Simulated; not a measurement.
# Si15 at 3 levels of theory: results, times and hardware

Si15 has 15 atoms, and is taken here as neutral and with spin multiplicity 1. A run at the PBE0-D4/def2-SVP level (270 basis functions) needed 28 s, on 4 threads of an Arm Neoverse V1, building on an earlier run. Every run below took under a minute.

Neighbour distances: Si–Si 2.21 to 2.77 Å. Single points, computed with an electronic-structure code. Settings: def2-SVP (270 functions); no search from other starts; started from an earlier run. Hardware for each run: 4 threads of an Arm Neoverse V1.
- PBE-D4 (also forces): 14 s; energy −4338.95219 hartree, HOMO–LUMO gap 0.72 eV, dipole 0.95 D
- r²SCAN-D4: 27 s; energy −4340.67368 hartree, HOMO–LUMO gap 0.82 eV
- PBE0-D4: 28 s; energy −4339.28831 hartree, HOMO–LUMO gap 1.86 eV

No ratio to PBE-D4 is drawn for r²SCAN-D4 or PBE0-D4, since the runs differ in settings.

The PBE0-D4 run was launched with `dft run in.yaml --threads 4 --pin off --events-out ev --progress --plain --max-ram 6963MiB`.

Times are wall-clock times, each measured once on a host shared with other jobs, which makes it rough. The times of the program are those of a development build of December 2026. The results hold for the settings shown, and need not be converged.
